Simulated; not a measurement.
Ga11PO18: results and run times by method

The system is a supercell of composition Ga11PO18. A run at the HSE06 level (30 atoms, 1×1×1 shifted k mesh) took 6.6 s, on one NVIDIA H100 GPU and 2 threads of an AMD EPYC 7R13 (Zen 3), building on an earlier run.

Cell: 30 atoms, edges of 9.250, 5.877 and 6.416 Å, angles of 103.3°, 103.9° and 90°, 10.96 Å³ per atom. Single points with forces, run with an electronic-structure code. Settings: a 1×1×1 shifted k mesh; no spin polarisation. Each one ran with one NVIDIA H100 GPU and 2 threads of an AMD EPYC 7R13 (Zen 3).

Method  Basis                         Gap (eV)  Largest force (eV/Å)  Wall time  Notes
LDA     PAW (an earlier set), 420 eV  2.25      0.303                 3.1 s
PBE     PAW (an earlier set), 550 eV  2.39      0.018                 3.1 s
r²SCAN  PAW (an earlier set), 500 eV  2.82      0.574                 3.0 s
HSE06   PAW (an earlier set), 420 eV  3.85      0.800                 6.6 s      started from an earlier run; also populations and analysis of states

No ratio to PBE is drawn for r²SCAN or HSE06, since the runs differ in settings. The gap is 1.60 eV wider with HSE06 than with LDA. At one k point in this cell, the results of HSE06 may be off.

Times are wall-clock times, each measured once on a shared host, where other jobs can slow it. Other jobs may have used the GPU too. The program was a development build of December 2026, and later builds may differ in speed. Gaps lie between the cell's highest filled and lowest empty level on the k mesh. The 1×1×1 mesh is coarse, and a denser one would cost more. The results hold for the settings shown, and need not be converged.
